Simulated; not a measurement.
# Timings for InGa3Al4N8: LDA and r²SCAN

The system is a crystal of composition InGa3Al4N8. A relaxation of cell and atoms at the r²SCAN level (16 atoms, 6×6×6 k mesh) took 2.9 min, on 2 threads of an Intel Xeon 6975P-C (Granite Rapids). Every run below took under five minutes.

Starting cell: 16 atoms, space group I-4m2, edges of 6.356 Å, angles of 89.9°, 120° and 120°, 11.35 Å³ per atom. Relaxation of cell and atoms, run with an electronic-structure code. Further output: fields on a grid. Settings: plane waves to 500 eV with PAW; a 6×6×6 k mesh; no spin polarisation. r²SCAN took 2.9 min on 2 threads of an Intel Xeon 6975P-C (Granite Rapids). Result: relaxed volume 11.37 Å³/atom, gap 2.74 eV.

Starting cell: 16 atoms, space group I-4m2, edges of 6.302 Å, angles of 90.1°, 120° and 120°, 11.07 Å³ per atom. Relaxation of cell and atoms, run with an electronic-structure code. Settings: plane waves to 420 eV with PAW; a 6×6×6 k mesh; no spin polarisation. LDA took 2.0 min on 2 threads of an AMD EPYC 7R43 (Zen 3). Result: relaxed volume 11.09 Å³/atom, gap 2.45 eV.

The r²SCAN run was launched with `dft run input.yaml --threads 2 --pin off --max-ram 5120MiB --backend cpu --events-out ev --progress --plain --runs-dir out`.

Times are wall-clock times, each measured once on a host shared with other jobs, which makes it rough. The times of the program are those of a development build of December 2026. Gaps are read on the k mesh, which can miss the band edges. Results belong to these settings; their convergence is not shown here.
